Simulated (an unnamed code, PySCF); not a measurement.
# How long does CCSD(T) take for C7H10?

C7H10 has 17 atoms, and is taken here with a charge of +1 and with spin multiplicity 2. A run at the CCSD(T)/def2-TZVPP level (357 basis functions) needed 2.2 min in the unnamed code, on one NVIDIA H100 GPU and 2 threads of an AMD EPYC 7R13 (Zen 3).

Neighbour distances: C–C 1.33 to 1.49 Å, C–H 1.08 to 1.10 Å. Single points, computed with the unnamed code. Settings: unrestricted. Each one ran with one NVIDIA H100 GPU and 2 threads of an AMD EPYC 7R13 (Zen 3).

| Method | Basis | Energy (hartree) | Correlation energy (hartree) | Wall time | Notes |
| --- | --- | --- | --- | --- | --- |
| PBE-D4 | def2-TZVPP (357 functions) | −272.14630 | – | 3.2 s |  |
| r²SCAN-D4 | def2-TZVPP (357 functions) | −272.34424 | – | 4.1 s |  |
| B3LYP-D4 | def2-TZVPP (357 functions) | −272.54270 | – | 4.2 s |  |
| PBE0-D4 | def2-TZVPP (357 functions) | −272.17750 | – | 3.3 s |  |
| ωB97M-V | def2-TZVPP (357 functions) | −272.36506 | – | 12 s |  |
| B2PLYP | def2-TZVPP (357 functions) | −272.24886 | – | 11 s | 7 frozen orbitals |
| MP2 | def2-QZVPP (699 functions) | −271.83959 | −1.14250 | 13 s | 7 frozen orbitals |
| RPA@HF | aug-pcseg-2 (552 functions) | −271.99234 | −1.32199 | 19 s | 7 frozen orbitals |
| CCSD(T) | def2-TZVPP (357 functions) | −271.88507 | −1.19999 | 2.2 min | 7 frozen orbitals |

No ratio to PBE-D4/def2-TZVPP is drawn for the higher levels, because of different settings or searches for a lower state. ⟨S²⟩ of the unrestricted determinant reaches 0.98, against 0.75 for a pure spin state.

Another geometry was used too. Neighbour distances: C–C 1.32 to 1.49 Å, C–H 1.08 to 1.09 Å. Single points, computed with PySCF 2.14.0. Settings: 6-31G* (118 functions); unrestricted. Each run used 1 thread of an Arm Neoverse V2.

| Method | Energy (hartree) | Notes |
| --- | --- | --- |
| BLYP | −272.26158 |  |
| r²SCAN | −272.22773 |  |
| B3LYP | −272.41074 |  |
| B2PLYP | −272.06713 | 7 frozen orbitals |

The CCSD(T)/def2-TZVPP run was launched with `dft run in.yaml --threads 2 --pin off --events-out ev --progress --plain --max-ram 22528MiB --backend cuda --devices 0, --max-vram 18GiB`.

Each time is the wall time of a single run on a shared host, where other jobs can slow it. Other jobs may have used the GPU too. The times of the unnamed code are those of a development build of December 2026. Unless noted, its times include a search for a lower state from other starts. Results belong to these settings; their convergence is not shown here.
